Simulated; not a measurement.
The cost of calculations on LaHf3Si4O15

The system is a supercell of composition LaHf3Si4O15. A run at the HSE06 level (23 atoms, 1×1×1 shifted k mesh) needed 25 s, on one NVIDIA H100 GPU and 2 threads of an AMD EPYC 7R13 (Zen 3), building on an earlier run. Every run below took under a minute.

Cell: 23 atoms, edges of 6.647, 6.647 and 6.015 Å, angles of 90°, 11.55 Å³ per atom. Single points with forces, computed with an electronic-structure code. Settings: a 1×1×1 shifted k mesh; spin-polarised; total moment held. Hardware for each run: one NVIDIA H100 GPU and 2 threads of an AMD EPYC 7R13 (Zen 3).

Method  Basis                         Gap (eV)  Largest force (eV/Å)  Net moment (μB)  Wall time  Notes
PBE     PAW (an earlier set), 550 eV  1.63      0.025                 1.00             3.0 s
r²SCAN  PAW (an earlier set), 500 eV  2.36      0.531                 1.00             6.2 s
HSE06   PAW (an earlier set), 420 eV  3.04      0.686                 1.00             25 s       started from an earlier run; also populations, field gradients and analysis of states

No ratio to PBE is drawn for r²SCAN or HSE06, since the runs differ in settings.

Times are wall-clock times, each measured once on a host shared with other jobs, which makes it rough. Other jobs may have used the GPU too. The times of the program are those of a development build of December 2026. With spin, its times can include a search for a lower state. Gaps lie between the cell's highest filled and lowest empty level on the k mesh. The 1×1×1 mesh is coarse, and a denser one would cost more. The results hold for the settings shown, and need not be converged.
